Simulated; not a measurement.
# Timings for CH3S2Si: PBE, CCSD(T) and more

CH3S2Si has 7 atoms, and is taken here with a charge of +1 and with spin multiplicity 1. A run at the CCSD(T)/def2-TZVPP level (199 basis functions) needed 62 s, on 2 threads of an Arm Neoverse V1. Every run below took under five minutes.

Neighbour distances include: S–S 2.07 Å, C–S 1.71 Å, Si–C 1.74 Å, S–H 1.35 Å. Single points, computed with an electronic-structure code. Settings: def2-TZVPP (199 functions). Each one ran with 2 threads of an Arm Neoverse V1.

| Method | Energy (hartree) | Correlation energy (hartree) | HOMO–LUMO gap (eV) | Wall time | Notes |
| --- | --- | --- | --- | --- | --- |
| PBE-D4 | −1124.94584 | – | – | 2.6 s |  |
| r²SCAN-D4 | −1125.36634 | – | – | 6.0 s |  |
| B3LYP-D4 | −1125.54128 | – | – | 3.8 s |  |
| PBE0-D4 | −1125.03172 | – | 4.30 | 3.9 s |  |
| ωB97M-V | −1125.39632 | – | – | 13 s |  |
| CCSD(T) | −1123.99075 | −0.67960 | – | 62 s | 16 frozen orbitals |

With matching settings and hardware, r²SCAN-D4 took about 2.3 times as long as PBE-D4, ωB97M-V about 5.0 times and CCSD(T) about 24 times.

The CCSD(T) run was launched with `dft run in.yaml --threads 2 --pin off --events-out ev --progress --plain --max-ram 4352MiB`.

Times are wall-clock times, each measured once on a host shared with other jobs, which makes it rough. The times of the program are those of a development build of December 2026. Unless noted, its times include a search for a lower state from other starts. Results belong to these settings; their convergence is not shown here.
